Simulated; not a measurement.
# The cost of calculations on SiPH2O2

SiPH2O2 has 6 atoms, and is taken here as neutral and with spin multiplicity 2. A run at the r²SCAN-D4/def2-SVP level (74 basis functions) took 9.7 s, on 1 thread of an AMD EPYC (Zen 3). Every run below took under ten seconds.

Neighbour distances: Si–O 1.49 Å, P–H 1.39 Å. No bond of normal length joins SiO2 and PH2, which come within 3.13 Å. Single points, computed with an electronic-structure code. Settings: unrestricted. Hardware for each run: 1 thread of an AMD EPYC (Zen 3).
- r²SCAN-D4 (def2-SVP, 74 functions; no search from other starts): 9.7 s; energy −782.00000 hartree
- HF (STO-3G, 30 functions): 2.9 s; energy −771.16413 hartree

No ratio is drawn from the two times, since the runs differ in settings. A busy host probably lengthened the run of HF/STO-3G.

The r²SCAN-D4/def2-SVP run was launched with `dft run input.yaml --threads 1 --pin off --max-ram 2610MiB --events-out events.jsonl --progress --plain --runs-dir runs`.

Times are wall-clock times, each measured once on a shared host, where other jobs can slow it. The program was a development build of December 2026, and later builds may differ in speed. Unless noted, its times include a search for a lower state from other starts. Results belong to these settings; their convergence is not shown here.
